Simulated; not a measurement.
C18H12MnS6: results and run times by method

C18H12MnS6 has 37 atoms, and is taken here with a charge of −2 and with spin multiplicity 2. A run at the RPA@PBE/def2-SVP level (451 basis functions) needed 11 s, on one NVIDIA H100 GPU and 2 threads of an AMD EPYC 7R13 (Zen 3), building on an earlier run. Every run below took under a minute.

Neighbour distances: Mn–S 2.28 to 2.32 Å, C–S 1.75 Å, C–C 1.40 to 1.43 Å, C–H 1.10 Å. Single points, computed with an electronic-structure code. Settings: unrestricted; no search from other starts. Each one ran with one NVIDIA H100 GPU and 2 threads of an AMD EPYC 7R13 (Zen 3).

Method     Basis                      Energy (hartree)  Correlation energy (hartree)  Wall time  Notes
BLYP-D4    def2-TZVP (897 functions)  −4233.79363       –                             14 s       density fitting; started from an earlier run
PBE-D4     def2-TZVP (897 functions)  −4231.84538       –                             11 s       density fitting; started from an earlier run
r²SCAN-D4  def2-TZVP (897 functions)  −4233.32787       –                             20 s       density fitting; started from an earlier run
HF         STO-3G (174 functions)     −4176.89959       –                             9.0 s
B3LYP-D4   def2-TZVP (897 functions)  −4234.06961       –                             21 s       density fitting; started from an earlier run
BHLYP-D4   def2-TZVP (897 functions)  −4233.35212       –                             24 s       density fitting; started from an earlier run
PBE0-D4    def2-TZVP (897 functions)  −4232.01659       –                             20 s       density fitting; started from an earlier run
MP2        def2-SVP (451 functions)   −4225.54713       −3.41419                      18 s       53 frozen orbitals; started from an earlier run
RPA@PBE    def2-SVP (451 functions)   −4227.40108       −5.64077                      11 s       53 frozen orbitals; started from an earlier run

No ratio to PBE-D4/def2-TZVP is drawn for the higher levels, because of different settings or a start from an earlier run. The highest filled level lies above zero in at least one run, where the extra charge is then held only by the finite basis. ⟨S²⟩ of the unrestricted determinant reaches 5.03, against 0.75 for a pure spin state.

The RPA@PBE/def2-SVP run was launched with:
    dft run in.yaml --threads 2 --pin off --events-out ev --progress --plain --max-ram 20480MiB --backend cuda --devices 0, --max-vram 18GiB

Times are wall-clock times, each measured once on a host shared with other jobs, which makes it rough. Other jobs may have used the GPU too. The times of the program are those of a development build of December 2026. The results hold for the settings shown, and need not be converged.
